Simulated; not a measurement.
# C3H2AlMg at 2 levels of theory: results, times and hardware

C3H2AlMg has 7 atoms, and is taken here with a charge of −1 and with spin multiplicity 1. A run at the CCSD(T)/def2-SVPD level (121 basis functions) finished in 13 s, on 2 threads of an Arm Neoverse V2. Every run below took under a minute.

Neighbour distances: Al–C 1.98 to 2.29 Å, Mg–C 2.30 Å, C–C 1.32 to 1.33 Å, C–H 1.09 to 1.10 Å. Single points, run with an electronic-structure code. Each one ran with 2 threads of an Arm Neoverse V2.
- MP2 (def2-TZVPPD, 228 functions; 9 frozen orbitals): 6.3 s; energy −557.00706 hartree, correlation energy −0.74659 hartree
- CCSD(T) (def2-SVPD, 121 functions; 9 frozen orbitals): 13 s; energy −556.55417 hartree, correlation energy −0.57363 hartree

No cost ratio is given, since the runs differ in settings.

The CCSD(T)/def2-SVPD run was launched with `dft run input.yaml --threads 2 --pin off --max-ram 4350MiB --events-out events.jsonl --progress --plain --runs-dir runs`.

Each time is the wall time of a single run on a host shared with other jobs, which makes it rough. The times of the program are those of a development build of December 2026. Unless noted, its times include a search for a lower state from other starts. Results belong to these settings; their convergence is not shown here.
